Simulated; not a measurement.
What PBE and PBE0 cost for Li12F12

Li12F12 has 24 atoms, and is taken here with a charge of −1 and with spin multiplicity 2. A run at the PBE0-D4/def2-SVP level (276 basis functions) needed 1.8 min, on 4 threads of an Arm Neoverse V1. Every run below took under five minutes.

Neighbour distances: Li–F 1.78 to 1.91 Å, Li–Li 2.54 to 3.00 Å. Single points, computed with an electronic-structure code. Settings: def2-SVP (276 functions); unrestricted; no search from other starts. Each run used 4 threads of an Arm Neoverse V1.

Method   Energy (hartree)  Wall time  Notes
PBE-D4   −1287.73682       72 s       started from an earlier run
PBE0-D4  −1287.78604       1.8 min

No cost ratio is given, since the runs differ in settings. The highest filled level lies above zero in at least one run, where the extra charge is then held only by the finite basis.

The PBE0-D4 run was launched with:
    dft run in.yaml --threads 4 --pin off --events-out ev --progress --plain --max-ram 6963MiB

Each time is the wall time of a single run on a shared host, where other jobs can slow it. The times of the program are those of a development build of December 2026. The results hold for the settings shown, and need not be converged.
